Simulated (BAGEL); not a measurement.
# Timings for CH5B2O: HF, B3LYP and more

CH5B2O has 9 atoms, and is taken here with a charge of +1 and with spin multiplicity 1. A run at the B3LYP/def2-SVP level (81 basis functions) needed 11 s in BAGEL, on 1 thread of an Intel Xeon Platinum 8488C (Sapphire Rapids). Every run below took under a minute.

Neighbour distances: B–O 1.29 to 1.32 Å, B–C 1.52 Å, C–H 1.08 Å, B–H 1.18 Å. Single points, run with BAGEL 1.2.2. Settings: def2-SVP (81 functions); density fitting with qzvpp-jkfit. Hardware for each run: 1 thread of an Intel Xeon Platinum 8488C (Sapphire Rapids).

| Method | Energy (hartree) | HOMO–LUMO gap (eV) | Wall time |
| --- | --- | --- | --- |
| HF | −164.58318 | 8.67 | 1.4 s |
| B3LYP | −165.58731 | 2.39 | 11 s |
| PBE0 | −165.36080 | 2.67 | 10 s |

No ratio to HF is drawn for B3LYP or PBE0, because of a very short run.

The B3LYP run was launched with `BAGEL_NUM_THREADS=1 BAGEL dft.json > dft.out`.

Each time is the wall time of a single run on a host shared with other jobs, which makes it rough. Results belong to these settings; their convergence is not shown here.
